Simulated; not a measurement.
The cost of calculations on C3H6B2O2

C3H6B2O2 (SMILES BOBC1C=CO1) has 13 atoms, and is taken here as neutral and with spin multiplicity 1. A run at the r²SCAN-D4/def2-SVP level (128 basis functions) took 2.5 s, on 2 threads of an Intel Xeon at 2.7 GHz. Every run below took under ten seconds.

Neighbour distances include: C–O 1.37 to 1.46 Å, B–O 1.29 to 1.30 Å, C–C 1.34 to 1.51 Å, B–C 1.61 Å. Single points, run with an electronic-structure code. Each run used 2 threads of an Intel Xeon at 2.7 GHz.

Method     Basis                     Energy (hartree)  Wall time  Notes
r²SCAN-D4  def2-SVP (128 functions)  −317.64139        2.5 s      no search from other starts
HF         STO-3G (41 functions)     −312.16040        0.28 s

No cost ratio is given, since the runs differ in settings.

The r²SCAN-D4/def2-SVP run was launched with:
    dft run input.yaml --threads 2 --pin off --max-ram 4350MiB --events-out events.jsonl --progress --plain --runs-dir runs

Each time is the wall time of a single run on a shared host, where other jobs can slow it. The program was a development build of December 2026, and later builds may differ in speed. Unless noted, its times include a search for a lower state from other starts. The results hold for the settings shown, and need not be converged.
